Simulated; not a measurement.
# SnGeSiH5F: results and run times by method

SnGeSiH5F (SMILES F[SiH2][GeH2][SnH]) has 9 atoms, and is taken here as neutral and with spin multiplicity 1. A run at the CCSD(T)/def2-SVP level (115 basis functions) needed 11 s, on 2 threads of an Intel Xeon 6975P-C (Granite Rapids). Every run below took under a minute.

Neighbour distances include: Sn–Ge 2.72 Å, Ge–Si 2.37 Å, Si–F 1.70 Å, Sn–H 1.78 Å. Single points, run with an electronic-structure code. Settings: core potential. Each one ran with 2 threads of an Intel Xeon 6975P-C (Granite Rapids).
- PBE0 (def2-TZVPD, 238 functions; also forces): 7.2 s; energy −2683.27341 hartree, HOMO–LUMO gap 3.88 eV, dipole 0.49 D
- MP2 (def2-TZVPP, 241 functions; 19 frozen orbitals): 5.7 s; energy −2681.05150 hartree, correlation energy −0.94810 hartree
- CCSD(T) (def2-SVP, 115 functions; 19 frozen orbitals): 11 s; energy −2680.27337 hartree, correlation energy −0.67249 hartree

No ratio to PBE0/def2-TZVPD is drawn for MP2/def2-TZVPP or CCSD(T)/def2-SVP, since the runs differ in settings.

Another geometry was used too. Neighbour distances include: Sn–Ge 2.64 Å, Ge–Si 2.35 Å, Si–F 1.62 Å, Sn–H 1.80 Å. Single point, computed with an electronic-structure code. Settings: def2-SVP (115 functions); no search from other starts; core potential. r²SCAN-D4 took 1.7 s on 2 threads of an Intel Xeon 6975P-C (Granite Rapids). Result: energy −2683.24394 hartree, HOMO–LUMO gap 2.08 eV.

The CCSD(T)/def2-SVP run was launched with `dft run input.yaml --threads 2 --pin off --max-ram 4350MiB --events-out events.jsonl --progress --plain --runs-dir runs`.

Each time is the wall time of a single run on a host shared with other jobs, which makes it rough. The program was a development build of December 2026, and later builds may differ in speed. Unless noted, its times include a search for a lower state from other starts. Results belong to these settings; their convergence is not shown here.
